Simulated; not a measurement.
# Timings for AlSiAsH4: HF and r²SCAN

AlSiAsH4 (SMILES [AlH2][Si][AsH2]) has 7 atoms, and is taken here as neutral and with spin multiplicity 1. A run at the r²SCAN-D4/def2-SVP level (88 basis functions) took 5.7 s, on 1 thread of an AMD EPYC (Zen 3). Every run below took under ten seconds.

Neighbour distances: Si–As 2.43 Å, Al–Si 2.44 Å, As–H 1.51 to 1.53 Å, Al–H 1.58 to 1.59 Å. Single points, computed with an electronic-structure code. Each run used 1 thread of an AMD EPYC (Zen 3).

| Method | Basis | Energy (hartree) | HOMO–LUMO gap (eV) | Wall time | Notes |
| --- | --- | --- | --- | --- | --- |
| r²SCAN-D4 | def2-SVP (88 functions) | −2769.61354 | 1.48 | 5.7 s | no search from other starts |
| HF | STO-3G (40 functions) | −2736.13781 | – | 0.85 s |  |

No ratio is drawn from the two times, since the runs differ in settings.

The r²SCAN-D4/def2-SVP run was launched with `dft run input.yaml --threads 1 --pin off --max-ram 2610MiB --events-out events.jsonl --progress --plain --runs-dir runs`.

Each time is the wall time of a single run on a host shared with other jobs, which makes it rough. The program was a development build of December 2026, and later builds may differ in speed. Unless noted, its times include a search for a lower state from other starts. Results belong to these settings; their convergence is not shown here.
